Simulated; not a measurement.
# Timings for CH2BrF2: PBE, CCSD(T) and more

CH2BrF2 has 6 atoms, and is taken here with a charge of −1 and with spin multiplicity 1. A run at the CCSD(T)/def2-TZVPPD level (208 basis functions) took 68 s, on 4 threads of a virtual AMD Turin. Every run below took under five minutes.

Neighbour distances: C–Br 1.99 Å, C–F 1.37 Å, C–H 1.09 to 1.16 Å. No bond of normal length joins F and CH2BrF, which come within 1.46 Å. Single points, computed with an electronic-structure code. Hardware for each run: 4 threads of a virtual AMD Turin.

| Method | Basis | Energy (hartree) | Correlation energy (hartree) | HOMO–LUMO gap (eV) | Wall time | Notes |
| --- | --- | --- | --- | --- | --- | --- |
| BLYP-D4 | def2-TZVPPD (208 functions) | −2813.30215 | – | – | 1.6 s |  |
| PBE-D4 | def2-TZVPPD (208 functions) | −2812.67613 | – | – | 1.5 s |  |
| B97M-V | def2-TZVPPD (208 functions) | −2812.75006 | – | – | 3.3 s |  |
| r²SCAN-D4 | def2-TZVPPD (208 functions) | −2813.17084 | – | – | 1.9 s |  |
| HF | STO-3G (35 functions) | −2779.00702 | – | – | 0.15 s |  |
| B3LYP-D4 | def2-TZVPPD (208 functions) | −2813.33443 | – | – | 1.8 s |  |
| PBE0-D4 | def2-TZVPPD (208 functions) | −2812.75741 | – | 5.02 | 1.6 s |  |
| ωB97M-V | def2-TZVPPD (208 functions) | −2813.07753 | – | – | 4.2 s |  |
| PBE-QIDH | def2-TZVPPD (208 functions) | −2812.41561 | – | – | 3.1 s | 12 frozen orbitals |
| MP2 | def2-QZVPPD (359 functions) | −2811.85079 | −1.36912 | – | 9.0 s | 12 frozen orbitals |
| RPA@PBE | def2-TZVPPD (208 functions) | −2811.86588 | −1.50276 | – | 3.1 s | 12 frozen orbitals |
| CCSD(T) | def2-TZVPPD (208 functions) | −2811.46268 | −1.03889 | – | 68 s | 12 frozen orbitals |

With matching settings and hardware, PBE-QIDH/def2-TZVPPD took about 2.1 times as long as PBE-D4/def2-TZVPPD, RPA@PBE/def2-TZVPPD about 2.1 times and CCSD(T)/def2-TZVPPD about 46 times. No ratio to PBE-D4/def2-TZVPPD is drawn for MP2/def2-QZVPPD, since the runs differ in settings.

The CCSD(T)/def2-TZVPPD run was launched with `dft run in.yaml --threads 4 --pin off --events-out ev --progress --plain --max-ram 9574MiB`.

Times are wall-clock times, each measured once on a host shared with other jobs, which makes it rough. The times of the program are those of a development build of December 2026. Unless noted, its times include a search for a lower state from other starts. Results belong to these settings; their convergence is not shown here.
